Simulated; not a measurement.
# What BLYP and CCSD(T) cost for C2H5InOSi

C2H5InOSi has 10 atoms, and is taken here as neutral and with spin multiplicity 1. A run at the CCSD(T)/def2-TZVPP level (255 basis functions) finished in 2.1 min, on 4 threads of an Intel Xeon at 2.6 GHz. Every run below took under five minutes.

Neighbour distances include: In–Si 3.14 Å, In–C 2.24 Å, Si–C 1.88 Å, C–O 1.13 Å. Single points, run with an electronic-structure code. Settings: core potential. Hardware for each run: 4 threads of an Intel Xeon at 2.6 GHz.

| Method | Basis | Energy (hartree) | Correlation energy (hartree) | HOMO–LUMO gap (eV) | Dipole (D) | Wall time | Notes |
| --- | --- | --- | --- | --- | --- | --- | --- |
| BLYP-D4 | def2-TZVPP (255 functions) | −634.02819 | – | 1.29 | – | 2.5 s |  |
| revPBE-D4 | def2-TZVPP (255 functions) | −634.06584 | – | 1.31 | – | 2.2 s |  |
| B97M-V | def2-TZVPP (255 functions) | −633.99396 | – | 1.52 | – | 6.5 s |  |
| r²SCAN-D4 | def2-TZVPP (255 functions) | −634.04560 | – | 1.55 | 1.21 | 3.9 s | also forces |
| HSE06-D4 | def2-TZVPP (255 functions) | −633.77312 | – | 2.22 | – | 3.1 s |  |
| LC-ωPBE | def2-TZVPP (255 functions) | −633.89517 | – | 7.33 | – | 2.5 s |  |
| PBE0-D4 | def2-TZVPP (255 functions) | −633.78880 | – | 2.96 | – | 2.8 s |  |
| PBE-QIDH | def2-TZVPP (255 functions) | −633.45760 | – | – | – | 6.0 s | 12 frozen orbitals |
| MP2 | def2-QZVPP (473 functions) | −632.86805 | −1.19358 | – | – | 19 s | 12 frozen orbitals |
| RPA@PBE | def2-TZVPP (255 functions) | −633.10206 | −1.52066 | – | – | 7.0 s | 12 frozen orbitals |
| CCSD(T) | def2-TZVPP (255 functions) | −632.68456 | −1.02683 | – | – | 2.1 min | 12 frozen orbitals |

On like hardware and at like settings, PBE-QIDH/def2-TZVPP took about 2.4 times as long as BLYP-D4/def2-TZVPP, RPA@PBE/def2-TZVPP about 2.8 times and CCSD(T)/def2-TZVPP about 51 times. No ratio to BLYP-D4/def2-TZVPP is drawn for r²SCAN-D4/def2-TZVPP or MP2/def2-QZVPP, since the runs differ in settings.

The CCSD(T)/def2-TZVPP run was launched with `dft run in.yaml --threads 4 --pin off --events-out ev --progress --plain --max-ram 10444MiB`.

Each time is the wall time of a single run on a shared host, where other jobs can slow it. The times of the program are those of a development build of December 2026. Unless noted, its times include a search for a lower state from other starts. Results belong to these settings; their convergence is not shown here.
